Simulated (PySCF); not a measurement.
# CH2NO: results and run times by method

CH2NO (SMILES N#C[OH2+]) has 5 atoms, and is taken here with a charge of +1 and with spin multiplicity 1. A run at the CCSD(T)/ma-def2-TZVP level (117 basis functions) finished in 54 s in PySCF, on 1 thread of an Arm Neoverse V1. Every run below took under a minute.

Neighbour distances: C–O 1.34 Å, C–N 1.15 Å, O–H 0.99 Å. Single points, run with PySCF 2.14.0 (with in-house routines). Hardware for each run: 1 thread of an Arm Neoverse V1.
- HF (ma-def2-TZVP, 117 functions; density fitting): 0.45 s; energy −168.00042 hartree, HOMO–LUMO gap 14.61 eV
- ωB97X-D3(BJ) (def2-TZVP, 105 functions; density fitting): 1.3 s; energy −168.95314 hartree, HOMO–LUMO gap 13.08 eV
- MP2 (ma-def2-TZVP, 117 functions; 3 frozen orbitals): 2.5 s; energy −168.57202 hartree, correlation energy −0.57154 hartree
- CCSD(T) (ma-def2-TZVP, 117 functions; 3 frozen orbitals): 54 s; energy −168.60332 hartree, correlation energy −0.60284 hartree

No ratio to HF/ma-def2-TZVP is drawn for ωB97X-D3(BJ)/def2-TZVP, MP2/ma-def2-TZVP or CCSD(T)/ma-def2-TZVP, since the runs differ in settings. MP2/ma-def2-TZVP gives 95 % of the correlation energy of CCSD(T)/ma-def2-TZVP.

Each time is the wall time of a single run on a shared host, where other jobs can slow it. The results hold for the settings shown, and need not be converged.
